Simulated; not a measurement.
# SnGeH3F3 at 2 levels of theory: results, times and hardware

SnGeH3F3 (SMILES [F][Ge]([F])([F])[SnH3]) has 8 atoms, and is taken here as neutral and with spin multiplicity 3, which need not be its ground state. A run at the PBE0/def2-TZVPD level (257 basis functions) took 36 s, on 2 threads of an Intel Xeon Platinum 8259CL (Cascade Lake). Every run below took under a minute.

Neighbour distances: Sn–Ge 2.62 Å, Ge–F 1.75 Å, Sn–H 1.72 Å. Single point, computed with an electronic-structure code. Settings: def2-TZVPD (257 functions); unrestricted; core potential. PBE0 took 36 s on 2 threads of an Intel Xeon Platinum 8259CL (Cascade Lake). Result: energy −2592.13998 hartree.

Another geometry was used too. Neighbour distances: Sn–Ge 2.60 Å, Ge–F 1.74 Å, Sn–H 1.67 Å. Single point, computed with an electronic-structure code. Settings: def2-SVP (115 functions); unrestricted; no search from other starts; core potential. r²SCAN-D4 took 4.2 s on 2 threads of an Intel Xeon Platinum 8259CL (Cascade Lake). Result: energy −2591.96881 hartree.

The PBE0/def2-TZVPD run was launched with `dft run input.yaml --threads 2 --pin off --max-ram 4350MiB --events-out events.jsonl --progress --plain --runs-dir runs`.

Each time is the wall time of a single run on a host shared with other jobs, which makes it rough. The program was a development build of December 2026, and later builds may differ in speed. Unless noted, its times include a search for a lower state from other starts. The results hold for the settings shown, and need not be converged.
